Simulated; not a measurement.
# Timings for Si3H5O: HF and r²SCAN

Si3H5O (SMILES [O][SiH][Si].[SiH4]) has 9 atoms, and is taken here as neutral and with spin multiplicity 2. A run at the r²SCAN-D4/def2-SVP level (93 basis functions) took 2.0 s, on 2 threads of an Intel Xeon 6975P-C (Granite Rapids).

Neighbour distances: Si–Si 2.25 Å, Si–O 1.52 Å, Si–H 1.46 to 1.48 Å. No bond of normal length joins Si2HO and SiH4, which come within 3.11 Å. Single points, run with an electronic-structure code. Settings: unrestricted. Hardware for each run: 2 threads of an Intel Xeon 6975P-C (Granite Rapids).
- r²SCAN-D4 (def2-SVP, 93 functions; no search from other starts): 2.0 s; energy −946.12983 hartree
- HF (STO-3G, 37 functions): 1.4 s; energy −933.38859 hartree

No ratio is drawn from the two times, since the runs differ in settings. ⟨S²⟩ of the unrestricted determinant reaches 1.26, against 0.75 for a pure spin state.

The r²SCAN-D4/def2-SVP run was launched with `dft run input.yaml --threads 2 --pin off --max-ram 4350MiB --events-out events.jsonl --progress --plain --runs-dir runs`.

Each time is the wall time of a single run on a host shared with other jobs, which makes it rough. The times of the program are those of a development build of December 2026. Unless noted, its times include a search for a lower state from other starts. The results hold for the settings shown, and need not be converged.
